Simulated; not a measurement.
# How long does r²SCANh take for BNH5SOF?

BNH5SOF has 10 atoms, and is taken here as neutral and with spin multiplicity 1. A geometry optimisation at the r²SCANh-D4/6-31G* level (89 basis functions) needed 69 s, on 2 threads of an Arm Neoverse N1. Every run below took under five minutes.

Neighbour distances at the start include: B–S 1.88 Å, B–O 1.37 Å, B–N 1.41 Å, S–H 1.34 Å. No bond of normal length joins BNH4SO and HF, which come within 2.39 Å. Geometry optimisation, run with an electronic-structure code. Settings: 6-31G* (89 functions). r²SCANh-D4 took 69 s on 2 threads of an Arm Neoverse N1. Result: energy −655.77934 hartree, dipole 3.72 D.

Neighbour distances at the start include: B–S 1.88 Å, B–O 1.37 Å, B–N 1.42 Å, S–H 1.36 Å. No bond of normal length joins BNH4SO and HF, which come within 2.36 Å. Geometry optimisation, run with an electronic-structure code. Settings: def2-SVP (99 functions). PBE took 24 s on 2 threads of an Arm Neoverse V1. Result: energy −655.21724 hartree, dipole 3.83 D.

The r²SCANh-D4/6-31G* run was launched with `dft run input.yaml --threads 2 --pin off --max-ram 3072MiB --backend cpu --events-out ev --progress --plain --runs-dir out`.

Each time is the wall time of a single run on a host shared with other jobs, which makes it rough. The program was a development build of December 2026, and later builds may differ in speed. Unless noted, its times include a search for a lower state from other starts. Results belong to these settings; their convergence is not shown here.
